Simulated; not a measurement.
# The cost of calculations on Hf16Si16O63

The system is a supercell of composition Hf16Si16O63. A run at the HSE06 level (95 atoms, 1×1×1 k mesh) took 15 s, on one NVIDIA H100 GPU and 4 threads of an AMD EPYC 7R13 (Zen 3), building on an earlier run. Every run below took under a minute.

Cell: 95 atoms, edges of 11.159 Å, angles of 106.9°, 106.9° and 114.8°, 11.19 Å³ per atom. Single points with forces, computed with an electronic-structure code. Settings: a 1×1×1 k mesh; no spin polarisation. Each one ran with one NVIDIA H100 GPU and 4 threads of an AMD EPYC 7R13 (Zen 3).
- PBE (plane waves to 420 eV with PAW (an earlier set); started from an earlier run): 2.7 s; gap 3.62 eV, largest force 0.009 eV/Å
- r²SCAN (plane waves to 500 eV with PAW (an earlier set)): 3.1 s; gap 3.97 eV, largest force 0.466 eV/Å
- HSE06 (plane waves to 420 eV with PAW (an earlier set); started from an earlier run; also populations and analysis of states): 15 s; gap 4.81 eV, largest force 0.566 eV/Å

No ratio to PBE is drawn for r²SCAN or HSE06, since the runs differ in settings. From PBE to HSE06 the gap goes from 3.62 to 4.81 eV.

Times are wall-clock times, each measured once on a shared host, where other jobs can slow it. Other jobs may have used the GPU too. The program was a development build of December 2026, and later builds may differ in speed. Gaps lie between the cell's highest filled and lowest empty level on the k mesh. The 1×1×1 mesh is coarse, and a denser one would cost more. The results hold for the settings shown, and need not be converged.
